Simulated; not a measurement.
How long does CCSD(T) take for AsHSe?

AsHSe has 3 atoms, and is taken here with a charge of +1 and with spin multiplicity 4, which need not be its ground state. A run at the CCSD(T)/def2-QZVPP level (208 basis functions) finished in 4.2 min, on 1 thread of an Intel Xeon Platinum 8375C (Ice Lake). Every run below took under five minutes.

Neighbour distances: As–Se 2.34 Å, Se–H 1.47 Å. Single points, run with an electronic-structure code. Settings: def2-QZVPP (208 functions). Hardware for each run: 1 thread of an Intel Xeon Platinum 8375C (Ice Lake).

Method   Energy (hartree)  Correlation energy (hartree)  Wall time  Notes
BLYP     −4637.84685       –                             12 s       unrestricted
PBE      −4637.05856       –                             12 s       unrestricted
B97M-V   −4636.89102       –                             42 s       unrestricted
r²SCAN   −4637.72876       –                             24 s       unrestricted
HF       −4634.41519       –                             18 s       unrestricted
B3LYP    −4637.82801       –                             12 s       unrestricted
PBE0     −4637.19592       –                             12 s       unrestricted
ωB97M-V  −4637.48666       –                             37 s       unrestricted
B2PLYP   −4636.92441       –                             20 s       28 frozen orbitals; unrestricted
CCSD(T)  −4634.67922       −0.27480                      4.2 min    28 frozen orbitals; restricted open-shell

No ratio to PBE is drawn for the higher levels, because of different settings or searches for a lower state.

The CCSD(T) run was launched with:
    dft run in.yaml --threads 1 --pin off --events-out ev --progress --plain --max-ram 2393MiB

Times are wall-clock times, each measured once on a shared host, where other jobs can slow it. The times of the program are those of a development build of December 2026. Unless noted, its times include a search for a lower state from other starts. Results belong to these settings; their convergence is not shown here.
